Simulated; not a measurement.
# Timings for C8H16Br4O2Ti: PBE, RPA@PBE and more

C8H16Br4O2Ti has 31 atoms, and is taken here as neutral and with spin multiplicity 1. A run at the RPA@PBE/def2-SVP level (379 basis functions) needed 7.0 s, on one NVIDIA H100 GPU and 2 threads of an AMD EPYC 7R13 (Zen 3), building on an earlier run. Every run below took under ten seconds.

Neighbour distances include: Ti–Br 2.47 to 2.48 Å, Ti–O 2.08 Å, C–O 1.47 Å, C–C 1.52 to 1.54 Å. Single points, computed with an electronic-structure code. Settings: no search from other starts. Each run used one NVIDIA H100 GPU and 2 threads of an AMD EPYC 7R13 (Zen 3).

| Method | Basis | Energy (hartree) | Correlation energy (hartree) | HOMO–LUMO gap (eV) | Wall time | Notes |
| --- | --- | --- | --- | --- | --- | --- |
| PBE-D4 | def2-SVP (379 functions) | −11607.29544 | – | 1.56 | 3.4 s | started from an earlier run |
| r²SCAN-D4 | def2-TZVP (643 functions) | −11611.14348 | – | 1.86 | 4.5 s | density fitting; started from an earlier run |
| HF | STO-3G (156 functions) | −11475.28536 | – | 12.96 | 2.0 s |  |
| PBE0-D4 | def2-SVP (379 functions) | −11607.70611 | – | 3.37 | 3.9 s | started from an earlier run |
| MP2 | def2-SVP (379 functions) | −11601.34824 | −2.77546 | – | 3.8 s | 51 frozen orbitals; started from an earlier run |
| RPA@PBE | def2-SVP (379 functions) | −11602.63188 | −4.26688 | – | 7.0 s | 51 frozen orbitals; started from an earlier run |

No ratio to PBE-D4/def2-SVP is drawn for the higher levels, because of different settings or a start from an earlier run.

The RPA@PBE/def2-SVP run was launched with `dft run in.yaml --threads 2 --pin off --events-out ev --progress --plain --max-ram 22528MiB --backend cuda --devices 0, --max-vram 18GiB`.

Each time is the wall time of a single run on a host shared with other jobs, which makes it rough. Other jobs may have used the GPU too. The program was a development build of December 2026, and later builds may differ in speed. Results belong to these settings; their convergence is not shown here.
